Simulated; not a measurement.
ZnO5 at 2 levels of theory: results, times and hardware

The system is a crystal of composition ZnO5. A run at the r²SCAN level (6 atoms, 10×10×4 k mesh) took 19 s, on 1 thread of an Intel Xeon Platinum 8488C (Sapphire Rapids).

Starting cell: 6 atoms, space group C2/m, edges of 3.102, 3.102 and 7.440 Å, angles of 96.8°, 96.8° and 90°, 11.76 Å³ per atom. Relaxation of cell and atoms, computed with an electronic-structure code. Settings: plane waves to 420 eV with PAW; a 6×6×4 k mesh; no spin polarisation. PBE took 52 s on 1 thread of an Intel Xeon Platinum 8488C (Sapphire Rapids). Result: relaxed volume 13.22 Å³/atom, gap 0.07 eV.

Another cell: 6 atoms, space group C2/m, edges of 3.102, 3.102 and 8.997 Å, angles of 95.3°, 95.3° and 90°, 14.30 Å³ per atom. Single point with forces and stress, computed with an electronic-structure code. Settings: plane waves to 500 eV with PAW; a 10×10×4 k mesh; no spin polarisation. r²SCAN took 19 s on 1 thread of an Intel Xeon Platinum 8488C (Sapphire Rapids). Result: no gap, pressure −3.9 GPa, largest force 0.797 eV/Å.

The forces show that the atoms are well away from equilibrium.

The r²SCAN run was launched with:
    dft run input.yaml --threads 1 --pin off --max-ram 2560MiB --backend cpu --events-out ev --progress --plain --runs-dir out

Times are wall-clock times, each measured once on a host shared with other jobs, which makes it rough. The times of the program are those of a development build of December 2026. Gaps are read on the k mesh, which can miss the band edges. The results hold for the settings shown, and need not be converged.
